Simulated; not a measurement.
CuAsNH5 at 3 levels of theory: results, times and hardware

CuAsNH5 has 8 atoms, and is taken here as neutral and with spin multiplicity 3, which need not be its ground state. A run at the PBE0-D4/def2-TZVP level (154 basis functions) finished in 8.5 s, on 4 threads of an Arm Neoverse V1.

Neighbour distances: Cu–As 2.27 Å, Cu–N 1.82 Å, As–H 1.51 Å, N–H 1.02 Å. Single points, run with an electronic-structure code. Settings: def2-TZVP (154 functions); unrestricted; no search from other starts. Hardware for each run: 4 threads of an Arm Neoverse V1.

Method     Energy (hartree)  Wall time  Notes
PBE-D4     −3933.41256       3.8 s      started from an earlier run
r²SCAN-D4  −3934.00335       19 s       started from an earlier run
PBE0-D4    −3933.46525       8.5 s

No ratio to PBE-D4 is drawn for r²SCAN-D4 or PBE0-D4, because of different settings or a start from an earlier run.

The PBE0-D4 run was launched with:
    dft run in.yaml --threads 4 --pin off --events-out ev --progress --plain --max-ram 3916MiB

Times are wall-clock times, each measured once on a host shared with other jobs, which makes it rough. The program was a development build of December 2026, and later builds may differ in speed. The results hold for the settings shown, and need not be converged.
